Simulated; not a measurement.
# Timings for InP2: PBE, CCSD(T) and more

InP2 has 3 atoms, and is taken here as neutral and with spin multiplicity 2. A run at the CCSD(T)/def2-TZVPPD level (152 basis functions) took 11 s, on 4 threads of an AMD EPYC 9R45 (Zen 5), building on an earlier run.

Neighbour distances: In–P 2.66 Å, P–P 2.04 Å. Single points, run with an electronic-structure code. Settings: unrestricted; no search from other starts; core potential; started from an earlier run. Each run used 4 threads of an AMD EPYC 9R45 (Zen 5).

| Method | Basis | Energy (hartree) | Correlation energy (hartree) | Wall time | Notes |
| --- | --- | --- | --- | --- | --- |
| PBE-D4 | def2-TZVPD (142 functions) | −872.57546 | – | 0.90 s |  |
| r²SCAN-D4 | def2-TZVPD (142 functions) | −872.89198 | – | 2.0 s |  |
| PBE0-D4 | def2-TZVPD (142 functions) | −872.61772 | – | 1.4 s |  |
| CCSD(T) | def2-TZVPPD (152 functions) | −871.30500 | −0.58697 | 11 s | 14 frozen orbitals |

No ratio to PBE-D4/def2-TZVPD is drawn for r²SCAN-D4/def2-TZVPD, PBE0-D4/def2-TZVPD or CCSD(T)/def2-TZVPPD, because of different settings or a start from an earlier run. ⟨S²⟩ of the unrestricted determinant reaches 1.20, against 0.75 for a pure spin state. The T1 diagnostic reaches 0.056, so coupled cluster is less dependable here than usual.

The CCSD(T)/def2-TZVPPD run was launched with `dft run in.yaml --threads 4 --pin off --events-out ev --progress --plain --max-ram 3916MiB`.

Times are wall-clock times, each measured once on a shared host, where other jobs can slow it. The program was a development build of December 2026, and later builds may differ in speed. The results hold for the settings shown, and need not be converged.
